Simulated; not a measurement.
# Timings for Ta23GeO59: PBEsol, HSE06 and more

The system is a supercell of composition Ta23GeO59 with a charge of +1 per cell. A run at the HSE06 level (83 atoms, 1×1×1 k mesh) took 7.6 min, on 8 threads of an Intel Xeon at 2.5 GHz (Skylake/Cascade Lake). Every run below took under ten minutes.

Cell: 83 atoms, edges of 13.267, 13.267 and 10.709 Å, angles of 90°, 90° and 50.9°, 17.63 Å³ per atom. Single points with forces, run with an electronic-structure code. Settings: no spin polarisation. Hardware for each run: 8 threads of an Intel Xeon at 2.5 GHz (Skylake/Cascade Lake).
- PBEsol (plane waves to 420 eV with PAW (an earlier set); 1×1×1 shifted mesh): 42 s; gap 2.20 eV, largest force 0.061 eV/Å
- r²SCAN (plane waves to 500 eV with PAW (an earlier set); 1×1×1 mesh): 45 s; gap 2.58 eV, largest force 0.287 eV/Å
- HSE06 (plane waves to 420 eV with PAW (an earlier set); 1×1×1 mesh): 7.6 min; gap 3.71 eV, largest force 0.464 eV/Å

No ratio to PBEsol is drawn for r²SCAN or HSE06, since the runs differ in settings.

The HSE06 run was launched with `dft run input.yaml --threads 8 --pin off --max-ram 19783MiB --backend cpu --events-out ev --progress --plain --runs-dir out`.

Times are wall-clock times, each measured once on a host shared with other jobs, which makes it rough. The program was a development build of December 2026, and later builds may differ in speed. Gaps lie between the cell's highest filled and lowest empty level on the k mesh. The results hold for the settings shown, and need not be converged.
